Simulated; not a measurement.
# The cost of calculations on C2H9FGeN2

C2H9FGeN2 (SMILES CC[NH][GeH]([NH2])[F]) has 15 atoms, and is taken here as neutral and with spin multiplicity 1. A run at the CCSD(T)/def2-SVP level (147 basis functions) took 42 s, on 4 threads of an Arm Neoverse V1. Every run below took under a minute.

Neighbour distances include: Ge–F 1.77 Å, Ge–N 1.82 Å, C–N 1.46 Å, C–C 1.53 Å. Single points, run with an electronic-structure code. Each one ran with 4 threads of an Arm Neoverse V1.

| Method | Basis | Energy (hartree) | Correlation energy (hartree) | Wall time | Notes |
| --- | --- | --- | --- | --- | --- |
| MP2 | def2-TZVPP (329 functions) | −2366.16276 | −1.28655 | 9.6 s | 14 frozen orbitals |
| CCSD(T) | def2-SVP (147 functions) | −2365.38256 | −1.12142 | 42 s | 14 frozen orbitals |

No ratio is drawn from the two times, since the runs differ in settings.

Another geometry was used too. Neighbour distances include: Ge–F 1.79 Å, Ge–N 1.80 Å, C–N 1.45 Å, C–C 1.52 Å. Single point, computed with an electronic-structure code. Settings: def2-SVP (147 functions); no search from other starts. r²SCAN-D4 took 3.3 s on 4 threads of an Arm Neoverse V1. Result: energy −2367.40011 hartree.

The CCSD(T)/def2-SVP run was launched with `dft run input.yaml --threads 4 --pin off --max-ram 7830MiB --events-out events.jsonl --progress --plain --runs-dir runs`.

Times are wall-clock times, each measured once on a shared host, where other jobs can slow it. The program was a development build of December 2026, and later builds may differ in speed. Unless noted, its times include a search for a lower state from other starts. The results hold for the settings shown, and need not be converged.
